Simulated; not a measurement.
# Timings for InBi3: PBEsol and r²SCAN

The system is a crystal of composition InBi3. A relaxation of cell and atoms at the r²SCAN level (8 atoms, 3×3×3 k mesh) took 64 s, on 2 threads of an Arm Neoverse V1.

Starting cell: 8 atoms, space group R-3m, edges of 6.417 Å, angles of 86.1°, 32.82 Å³ per atom. Relaxation of cell and atoms, run with an electronic-structure code. Settings: plane waves to 500 eV with PAW; a 3×3×3 k mesh; no spin polarisation. r²SCAN took 64 s on 2 threads of an Arm Neoverse V1. Result: relaxed volume 32.60 Å³/atom, no gap.

Starting cell: 8 atoms, space group R-3m, edges of 6.326 Å, angles of 90.1°, 31.64 Å³ per atom. Relaxation of cell and atoms, run with an electronic-structure code. Settings: plane waves to 420 eV with PAW; a 6×6×6 k mesh; no spin polarisation. PBEsol took 2.3 min on 2 threads of an Intel Xeon 6975P-C (Granite Rapids). Result: relaxed volume 31.06 Å³/atom, no gap.

The r²SCAN run was launched with `dft run input.yaml --threads 2 --pin off --max-ram 5120MiB --backend cpu --events-out ev --progress --plain --runs-dir out`.

Each time is the wall time of a single run on a shared host, where other jobs can slow it. The times of the program are those of a development build of December 2026. Results belong to these settings; their convergence is not shown here.
